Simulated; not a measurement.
# Ga48As2O70: results and run times by method

The system is a supercell of composition Ga48As2O70 with a charge of −2 per cell. A run at the HSE06 level (120 atoms, 1×1×1 shifted k mesh) took 55 s, on one NVIDIA GB200 GPU and 8 threads of an Arm Neoverse V2.

Cell: 120 atoms, edges of 12.277, 9.142 and 11.621 Å, angles of 90°, 103.7° and 90°, 10.56 Å³ per atom. Single point with forces, populations and analysis of states, computed with an electronic-structure code. Settings: plane waves to 420 eV with PAW; a 1×1×1 shifted k mesh; no spin polarisation; symmetry off. HSE06 took 55 s on one NVIDIA GB200 GPU and 8 threads of an Arm Neoverse V2. Result: gap 0.92 eV, largest force 0.226 eV/Å.

At one k point in this cell, the results of HSE06 may be off.

Starting cell: 120 atoms, edges of 12.277, 9.142 and 11.621 Å, angles of 90°, 103.7° and 90°, 10.56 Å³ per atom. Its atoms' positions may differ from those above. Relaxation of the atoms, run with an electronic-structure code. Further output: populations. Settings: plane waves to 420 eV with PAW; a 1×1×1 shifted k mesh; no spin polarisation; symmetry off. PBEsol took 10 s on one NVIDIA GB200 GPU and 8 threads of an Arm Neoverse V2. Result: gap 0.78 eV.

The HSE06 run was launched with `dft run in.yaml --threads 8 --pin off --max-ram 118750MiB --runs-dir r --events-out ev --progress --plain --backend cuda --devices 0, --max-vram 170GiB`.

Each time is the wall time of a single run on a host shared with other jobs, which makes it rough. Other jobs may have used the GPU too. The times of the program are those of a development build of December 2026. Gaps lie between the cell's highest filled and lowest empty level on the k mesh. Results belong to these settings; their convergence is not shown here.
